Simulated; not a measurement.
# How long does r²SCAN take for CBCu?

CBCu (SMILES [C+]#[B-][Cu]) has 3 atoms, and is taken here as neutral and with spin multiplicity 1. A run at the r²SCAN-D4/def2-SVP level (59 basis functions) finished in 9.3 s, on 1 thread of an Intel Xeon Platinum 8488C (Sapphire Rapids). Every run below took under ten seconds.

Neighbour distances: Cu–B 1.93 Å, B–C 1.30 Å. Single points, run with an electronic-structure code. Each run used 1 thread of an Intel Xeon Platinum 8488C (Sapphire Rapids).
- r²SCAN-D4 (def2-SVP, 59 functions; no search from other starts): 9.3 s; energy −1702.83190 hartree
- HF (STO-3G, 28 functions): 1.1 s; energy −1681.76546 hartree

No cost ratio is given, since the runs differ in settings.

The r²SCAN-D4/def2-SVP run was launched with `dft run input.yaml --threads 1 --pin off --max-ram 2610MiB --events-out events.jsonl --progress --plain --runs-dir runs`.

Each time is the wall time of a single run on a shared host, where other jobs can slow it. The times of the program are those of a development build of December 2026. Unless noted, its times include a search for a lower state from other starts. Results belong to these settings; their convergence is not shown here.
